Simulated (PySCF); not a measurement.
# What CAM-B3LYP and PBE0 cost for AlH2OF

AlH2OF has 5 atoms, and is taken here with a charge of +2 and with spin multiplicity 1. An NMR calculation at the PBE0/aug-pcSseg-2 level (209 basis functions) finished in 20 s in PySCF, on 1 thread of an Arm Neoverse V1. Every run below took under a minute.

Neighbour distances: Al–F 1.60 Å, Al–O 1.79 Å, O–H 0.99 Å. TDDFT calculation with polarisability, computed with PySCF 2.14.0 (with in-house routines). Settings: def2-SVPD (86 functions); density fitting. CAM-B3LYP (6 singlets and 2 triplets) took 3.4 s on 1 thread of an Arm Neoverse V1. Result: lowest singlet excitation 6.05 eV, HOMO–LUMO gap 10.37 eV.

The geometry is the same as above. NMR calculation with field gradients, computed with PySCF 2.14.0 (with in-house routines). Settings: aug-pcSseg-2 (209 functions); density fitting. PBE0 took 20 s on 1 thread of an Arm Neoverse V1. Result: mean H shielding 22.63 ppm, HOMO–LUMO gap 7.82 eV.

Times are wall-clock times, each measured once on a host shared with other jobs, which makes it rough. Results belong to these settings; their convergence is not shown here.
